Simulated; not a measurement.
# WHS2OF at 3 levels of theory: results, times and hardware

WHS2OF has 6 atoms, and is taken here as neutral and with spin multiplicity 3, which need not be its ground state. A run at the CCSD(T)/def2-SVP level (101 basis functions) needed 46 s, on 2 threads of an Arm Neoverse V2.

Neighbour distances: W–S 2.20 Å, W–F 1.86 Å, W–O 1.86 Å, O–H 0.97 Å. Single points, computed with an electronic-structure code. Settings: unrestricted; core potential. Hardware for each run: 2 threads of an Arm Neoverse V2.
- MP2 (def2-TZVPP, 216 functions; 12 frozen orbitals): 24 s; energy −1037.85487 hartree, correlation energy −1.28477 hartree
- CCSD(T) (def2-SVP, 101 functions; 12 frozen orbitals): 46 s; energy −1037.02711 hartree, correlation energy −0.98646 hartree

No ratio is drawn from the two times, since the runs differ in settings.

Another geometry was used too. Neighbour distances: W–S 2.12 Å, W–F 1.86 Å, W–O 1.86 Å, O–H 0.97 Å. Single point, run with an electronic-structure code. Settings: def2-TZVPD (224 functions); unrestricted; core potential. PBE0 took 42 s on 2 threads of an Arm Neoverse V2. Result: energy −1038.90718 hartree.

The CCSD(T)/def2-SVP run was launched with `dft run input.yaml --threads 2 --pin off --max-ram 5220MiB --events-out events.jsonl --progress --plain --runs-dir runs`.

Each time is the wall time of a single run on a host shared with other jobs, which makes it rough. The times of the program are those of a development build of December 2026. Unless noted, its times include a search for a lower state from other starts. Results belong to these settings; their convergence is not shown here.
